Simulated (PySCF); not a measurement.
# C7H10 at 2 levels of theory: results, times and hardware

C7H10 (SMILES C=C(C)C1C=CC1) has 17 atoms, and is taken here as neutral and with spin multiplicity 1. An NMR calculation at the PBE0/pcSseg-1 level (169 basis functions) took 23 s in PySCF, on 1 thread of an Arm Neoverse V2.

Neighbour distances: C–C 1.32 to 1.56 Å, C–H 1.08 to 1.09 Å. NMR calculations with field gradients, run with PySCF 2.14.0 (with in-house routines). Settings: density fitting. Each run used 1 thread of an Arm Neoverse V2.

| Method | Basis | Mean C shielding (ppm) | Mean H shielding (ppm) | HOMO–LUMO gap (eV) | Wall time |
| --- | --- | --- | --- | --- | --- |
| CAM-B3LYP | 6-311G** (186 functions) | 91.0 | 28.51 | 9.87 | 33 s |
| PBE0 | pcSseg-1 (169 functions) | 89.5 | 28.02 | 7.33 | 23 s |

No ratio is drawn from the two times, since the runs differ in settings.

Times are wall-clock times, each measured once on a shared host, where other jobs can slow it. The results hold for the settings shown, and need not be converged.
